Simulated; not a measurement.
# The cost of calculations on C3H11AlOS

C3H11AlOS (SMILES C[CH](C)[AlH-]([OH])[SH2+]) has 17 atoms, and is taken here as neutral and with spin multiplicity 1. A run at the r²SCAN-D4/def2-SVP level (147 basis functions) took 4.2 s, on 2 threads of an Arm Neoverse V1. Every run below took under ten seconds.

Neighbour distances include: Al–S 2.56 Å, Al–O 1.64 Å, Al–C 2.04 Å, C–C 1.54 Å. Single points, computed with an electronic-structure code. Hardware for each run: 2 threads of an Arm Neoverse V1.

| Method | Basis | Energy (hartree) | HOMO–LUMO gap (eV) | Wall time | Notes |
| --- | --- | --- | --- | --- | --- |
| r²SCAN-D4 | def2-SVP (147 functions) | −836.31529 | 4.94 | 4.2 s | no search from other starts |
| HF | STO-3G (49 functions) | −824.66131 | – | 0.30 s |  |

No cost ratio is given, since the runs differ in settings.

The r²SCAN-D4/def2-SVP run was launched with `dft run input.yaml --threads 2 --pin off --max-ram 6090MiB --events-out events.jsonl --progress --plain --runs-dir runs`.

Each time is the wall time of a single run on a shared host, where other jobs can slow it. The program was a development build of December 2026, and later builds may differ in speed. Unless noted, its times include a search for a lower state from other starts. Results belong to these settings; their convergence is not shown here.
